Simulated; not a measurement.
# The cost of calculations on Be3Cl

The system is a crystal of composition Be3Cl. A run at the r²SCAN level (8 atoms, 10×6×6 k mesh) finished in 31 s, on 1 thread of an Arm Neoverse V2.

Cell: 8 atoms, space group Pmmn, edges of 3.338, 6.628 and 5.359 Å, angles of 90°, 14.82 Å³ per atom. Single points with forces and stress, run with an electronic-structure code. Settings: a 10×6×6 k mesh; no spin polarisation. Each one ran with 1 thread of an Arm Neoverse V2.

| Method | Basis | Gap (eV) | Pressure (GPa) | Largest force (eV/Å) | Wall time | Notes |
| --- | --- | --- | --- | --- | --- | --- |
| PBE | PAW, 420 eV | none | 0.0 | 0.001 | 3.6 min | also bands on a path, DOS, Bader charges and populations |
| r²SCAN | PAW, 500 eV | none | 0.0 | 0.047 | 31 s |  |

No cost ratio is given, since the runs differ in settings.

The r²SCAN run was launched with `dft run input.yaml --threads 1 --pin off --max-ram 2560MiB --backend cpu --events-out ev --progress --plain --runs-dir out`.

Each time is the wall time of a single run on a host shared with other jobs, which makes it rough. The program was a development build of December 2026, and later builds may differ in speed. The results hold for the settings shown, and need not be converged.
